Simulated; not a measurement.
# The cost of calculations on CH9N3OTi

CH9N3OTi (SMILES C[O][Ti]([NH2])([NH2])[NH2]) has 15 atoms, and is taken here as neutral and with spin multiplicity 3, which need not be its ground state. A run at the PBE0-DH/pcseg-2 level (332 basis functions) took 40 s, on one NVIDIA H100 GPU and 2 threads of an AMD EPYC 7R13 (Zen 3). Every run below took under five minutes.

Neighbour distances include: Ti–O 1.78 Å, Ti–N 1.89 Å, C–O 1.39 Å, N–H 1.01 Å. Single point, run with an electronic-structure code. Settings: def2-SVPD (209 functions); unrestricted. r²SCANh-D3(BJ) took 2.3 min on 2 threads of an AMD EPYC 7R13 (Zen 3). Result: energy −1131.97130 hartree.

Another geometry was used too. Neighbour distances include: Ti–O 2.03 Å, Ti–N 1.70 to 1.84 Å, C–O 1.44 Å, N–H 0.91 to 1.26 Å. No bond of normal length joins CH8N3OTi and H, which come within 1.45 Å. The geometry need not be a minimum. Single point, computed with an electronic-structure code. Settings: pcseg-2 (332 functions); unrestricted. PBE0-DH (10 frozen orbitals) took 40 s on one NVIDIA H100 GPU and 2 threads of an AMD EPYC 7R13 (Zen 3). Result: energy −1131.76000 hartree.

The PBE0-DH/pcseg-2 run was launched with `dft run in.yaml --threads 2 --pin off --events-out ev --progress --plain --max-ram 22528MiB --backend cuda --devices 0, --max-vram 18GiB`.

Times are wall-clock times, each measured once on a host shared with other jobs, which makes it rough. Other jobs may have used the GPU too. The program was a development build of December 2026, and later builds may differ in speed. Unless noted, its times include a search for a lower state from other starts. The results hold for the settings shown, and need not be converged.
